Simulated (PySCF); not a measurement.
The cost of calculations on C2H6BeO

C2H6BeO has 10 atoms, and is taken here with a charge of +2 and with spin multiplicity 1. A run at the PBE0-D3(BJ)/cc-pVTZ level (204 basis functions) finished in 4.8 s in PySCF, on 1 thread of an Arm Neoverse V2. Every run below took under ten seconds.

Neighbour distances: C–O 1.47 to 1.52 Å, Be–O 1.48 Å, Be–C 2.06 Å, C–H 1.10 to 1.16 Å. Single points, computed with PySCF 2.14.0 (with in-house routines). Settings: density fitting. Each one ran with 1 thread of an Arm Neoverse V2.

Method        Basis                      Energy (hartree)  HOMO–LUMO gap (eV)  Wall time
PBE-D3(BJ)    def2-TZVP (148 functions)  −168.81070        3.01                6.2 s
B97-2         def2-TZVP (148 functions)  −168.98544        5.21                2.9 s
PBE0-D3(BJ)   def2-TZVP (148 functions)  −168.83001        5.46                2.9 s
PBE0-D3(BJ)   cc-pVTZ (204 functions)    −168.83219        5.48                4.8 s
ωB97X-D3(BJ)  def2-TZVP (148 functions)  −169.10814        10.03               3.2 s

With matching settings and hardware, ωB97X-D3(BJ)/def2-TZVP took about 0.51 times as long as PBE-D3(BJ)/def2-TZVP. A ratio under one can come from fewer iterations or a quieter host. No ratio to PBE-D3(BJ)/def2-TZVP is drawn for B97-2/def2-TZVP, PBE0-D3(BJ)/def2-TZVP or PBE0-D3(BJ)/cc-pVTZ, because of different settings or a very short run.

Times are wall-clock times, each measured once on a host shared with other jobs, which makes it rough. Results belong to these settings; their convergence is not shown here.
